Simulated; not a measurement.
# WAl4: results and run times by method

WAl4 has 5 atoms, and is taken here with a charge of +1 and with spin multiplicity 2. A run at the PBE0-D4/def2-TZVP level (188 basis functions) finished in 22 s, on 4 threads of an Arm Neoverse V2. Every run below took under a minute.

Neighbour distances: W–Al 2.49 to 2.50 Å, Al–Al 2.66 Å. Single points, run with an electronic-structure code. Settings: def2-TZVP (188 functions); unrestricted; no search from other starts; core potential. Hardware for each run: 4 threads of an Arm Neoverse V2.
- PBE-D4 (started from an earlier run): 12 s; energy −1036.08272 hartree
- r²SCAN-D4 (started from an earlier run): 43 s; energy −1036.47710 hartree
- PBE0-D4: 22 s; energy −1036.08828 hartree

No ratio to PBE-D4 is drawn for r²SCAN-D4 or PBE0-D4, because of different settings or a start from an earlier run. ⟨S²⟩ of the unrestricted determinant reaches 1.64, against 0.75 for a pure spin state.

The PBE0-D4 run was launched with `dft run in.yaml --threads 4 --pin off --events-out ev --progress --plain --max-ram 4787MiB`.

Times are wall-clock times, each measured once on a shared host, where other jobs can slow it. The times of the program are those of a development build of December 2026. The results hold for the settings shown, and need not be converged.
